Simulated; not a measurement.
# Timings for ZnSiH3F: PBE, CCSD(T) and more

ZnSiH3F has 6 atoms, and is taken here as neutral and with spin multiplicity 1. A run at the CCSD(T)/def2-TZVPP level (179 basis functions) took 46 s, on 2 threads of an Arm Neoverse V2. Every run below took under a minute.

Neighbour distances: Zn–Si 2.41 Å, Si–H 1.54 Å, F–H 0.92 Å. No bond of normal length joins HF and ZnSiH2, which come within 2.71 Å. Single points, run with an electronic-structure code. Settings: def2-TZVPP (179 functions). Each one ran with 2 threads of an Arm Neoverse V2.
- PBE-D4: 1.6 s; energy −2170.02591 hartree
- r²SCAN-D4: 3.7 s; energy −2170.44251 hartree
- B3LYP-D4: 2.2 s; energy −2170.61844 hartree
- PBE0-D4: 2.4 s; energy −2170.06482 hartree, HOMO–LUMO gap 3.77 eV
- ωB97M-V: 8.0 s; energy −2170.37660 hartree
- CCSD(T) (15 frozen orbitals): 46 s; energy −2168.80724 hartree, correlation energy −0.90607 hartree

With matching settings and hardware, r²SCAN-D4 took about 2.4 times as long as PBE-D4, ωB97M-V about 5.2 times and CCSD(T) about 30 times.

The CCSD(T) run was launched with `dft run in.yaml --threads 2 --pin off --events-out ev --progress --plain --max-ram 4352MiB`.

Each time is the wall time of a single run on a shared host, where other jobs can slow it. The program was a development build of December 2026, and later builds may differ in speed. Unless noted, its times include a search for a lower state from other starts. The results hold for the settings shown, and need not be converged.
